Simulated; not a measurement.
# Timings for C2H3BF2O: PBE, CCSD(T) and more

C2H3BF2O (SMILES O=CC(F)BF) has 9 atoms, and is taken here as neutral and with spin multiplicity 1. A run at the CCSD(T)/def2-TZVPP level (228 basis functions) finished in 2.5 min, on 4 threads of an Arm Neoverse V1. Every run below took under five minutes.

Neighbour distances include: C–F 1.38 Å, C–O 1.20 Å, B–F 1.31 Å, C–C 1.51 Å. Single points, computed with an electronic-structure code. Hardware for each run: 4 threads of an Arm Neoverse V1.

| Method | Basis | Energy (hartree) | Correlation energy (hartree) | HOMO–LUMO gap (eV) | Dipole (D) | Wall time | Notes |
| --- | --- | --- | --- | --- | --- | --- | --- |
| PBE-D4 | def2-TZVPP (228 functions) | −377.55804 | – | 3.57 | 1.37 | 1.9 s | also forces |
| r²SCAN-D4 | def2-TZVPP (228 functions) | −377.77999 | – | 4.13 | 1.46 | 3.9 s | also forces |
| B3LYP-D4 | def2-TZVPP (228 functions) | −377.97809 | – | 5.72 | 1.51 | 3.3 s | also forces |
| PBE0-D4 | def2-TZVPP (228 functions) | −377.56465 | – | 6.21 | – | 2.2 s |  |
| ωB97X-V | def2-TZVPP (228 functions) | −377.84067 | – | 10.96 | – | 6.5 s |  |
| B2PLYP | def2-TZVPP (228 functions) | −377.71648 | – | – | – | 4.3 s | 6 frozen orbitals |
| MP2 | def2-QZVPP (432 functions) | −377.34315 | −1.22712 | – | – | 18 s | 6 frozen orbitals |
| CCSD(T) | def2-TZVPP (228 functions) | −377.29647 | −1.19701 | – | – | 2.5 min | 6 frozen orbitals |

On like hardware and at like settings, r²SCAN-D4/def2-TZVPP took about 2.0 times as long as PBE-D4/def2-TZVPP, and B3LYP-D4/def2-TZVPP about 1.7 times. No ratio to PBE-D4/def2-TZVPP is drawn for the other higher levels, since the runs differ in settings.

The CCSD(T)/def2-TZVPP run was launched with `dft run in.yaml --threads 4 --pin off --events-out ev --progress --plain --max-ram 10444MiB`.

Times are wall-clock times, each measured once on a host shared with other jobs, which makes it rough. The times of the program are those of a development build of December 2026. Unless noted, its times include a search for a lower state from other starts. The results hold for the settings shown, and need not be converged.
